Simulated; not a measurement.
Timings for C2H10NO2SiY: PBE, MP2 and more

C2H10NO2SiY has 17 atoms, and is taken here with a charge of +1 and with spin multiplicity 2. A run at the MP2/def2-QZVPP level (736 basis functions) finished in 22 s, on one NVIDIA H100 GPU and 2 threads of an AMD EPYC 7R13 (Zen 3). Every run below took under a minute.

Neighbour distances include: Y–Si 3.69 Å, Y–O 2.03 to 2.07 Å, Y–N 2.14 Å, Y–C 3.16 to 3.21 Å. Single points, run with an electronic-structure code. Settings: unrestricted; core potential. Each run used one NVIDIA H100 GPU and 2 threads of an AMD EPYC 7R13 (Zen 3).

Method     Basis                       Energy (hartree)  Correlation energy (hartree)  Wall time  Notes
PBE-D4     def2-TZVPP (393 functions)  −614.81000        –                             24 s
r²SCAN-D4  def2-TZVPP (393 functions)  −615.13089        –                             15 s
B3LYP-D4   def2-TZVPP (393 functions)  −615.35445        –                             20 s
PBE0-D4    def2-TZVPP (393 functions)  −614.83674        –                             13 s
ωB97M-V    def2-TZVPP (393 functions)  −615.07110        –                             9.0 s
B2PLYP     def2-TZVPP (393 functions)  −614.87354        –                             11 s       10 frozen orbitals
MP2        def2-TZVPP (393 functions)  −614.03004        −1.37719                      9.1 s      10 frozen orbitals
MP2        def2-QZVPP (736 functions)  −614.18900        −1.50871                      22 s       10 frozen orbitals

No ratio to PBE-D4/def2-TZVPP is drawn for the higher levels, because of different settings or searches for a lower state. A busy host probably lengthened several of these runs.

The MP2/def2-QZVPP run was launched with:
    dft run in.yaml --threads 2 --pin off --events-out ev --progress --plain --max-ram 22528MiB --backend cuda --devices 0, --max-vram 18GiB

Times are wall-clock times, each measured once on a shared host, where other jobs can slow it. Other jobs may have used the GPU too. The program was a development build of December 2026, and later builds may differ in speed. Unless noted, its times include a search for a lower state from other starts. Results belong to these settings; their convergence is not shown here.
